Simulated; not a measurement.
# GaSiNH5Cl3 at 3 levels of theory: results, times and hardware

GaSiNH5Cl3 (SMILES [NH3+][SiH2][Ga-]([Cl])([Cl])[Cl]) has 11 atoms, and is taken here as neutral and with spin multiplicity 1. A run at the CCSD(T)/def2-SVP level (143 basis functions) finished in 19 s, on 2 threads of an Intel Xeon 6975P-C (Granite Rapids).

Neighbour distances include: Ga–Cl 2.15 to 2.24 Å, Ga–Si 2.41 Å, Si–N 1.92 Å, Si–H 1.49 Å. Single points, run with an electronic-structure code. Hardware for each run: 2 threads of an Intel Xeon 6975P-C (Granite Rapids).
- MP2 (def2-TZVPP, 317 functions; 30 frozen orbitals): 12 s; energy −3649.46910 hartree, correlation energy −1.14733 hartree
- CCSD(T) (def2-SVP, 143 functions; 30 frozen orbitals): 19 s; energy −3648.40552 hartree, correlation energy −0.97008 hartree

No cost ratio is given, since the runs differ in settings.

Another geometry was used too. Neighbour distances include: Ga–Cl 2.10 to 2.20 Å, Ga–Si 2.48 Å, Si–N 1.93 Å, Si–H 1.47 Å. Single point, computed with an electronic-structure code. Settings: def2-SVP (143 functions); no search from other starts. r²SCAN-D4 took 2.4 s on 2 threads of an Intel Xeon 6975P-C (Granite Rapids). Result: energy −3651.95150 hartree, HOMO–LUMO gap 4.92 eV.

The CCSD(T)/def2-SVP run was launched with `dft run input.yaml --threads 2 --pin off --max-ram 6090MiB --events-out events.jsonl --progress --plain --runs-dir runs`.

Each time is the wall time of a single run on a host shared with other jobs, which makes it rough. The times of the program are those of a development build of December 2026. Unless noted, its times include a search for a lower state from other starts. The results hold for the settings shown, and need not be converged.
